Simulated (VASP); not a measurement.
# What LDA and r²SCAN cost for W14Co

The system is a supercell of composition W14Co. A run at the r²SCAN level (15 atoms, 3×3×3 k mesh) needed 46 min in VASP, with 1 MPI rank on an Intel Xeon.

Cell: 15 atoms, edges of 6.368 Å, angles of 90°, 17.22 Å³ per atom. Single points with forces, stress and populations, run with VASP 6.6.1. Settings: a 3×3×3 k mesh; spin-polarised.

| Method | Basis | Gap (eV) | Pressure (GPa) | Largest force (eV/Å) | Net moment (μB) | Wall time | Hardware | Notes |
| --- | --- | --- | --- | --- | --- | --- | --- | --- |
| LDA | PAW (Co, W_sv), 520 eV | none | −21.9 | 0.182 | 0.02 | 15 min | 1 MPI rank, Intel Xeon (Emerald Rapids) |  |
| r²SCAN | PAW (Co, W_sv), 580 eV | none | −14.1 | 0.139 | 0.00 | 46 min | 1 MPI rank, Intel Xeon | also fields on a grid |

No ratio is drawn from the two times, since the runs differ in hardware and settings. The time of r²SCAN includes a first step with PBE, which took 17 min.

Each step of the r²SCAN run was launched with `mpirun -np 1 vasp_std > vasp.out`.

Times are wall-clock times, each measured once on a host shared with other jobs, which makes it rough. Some runs may not have reached the lowest state. Results belong to these settings; their convergence is not shown here.
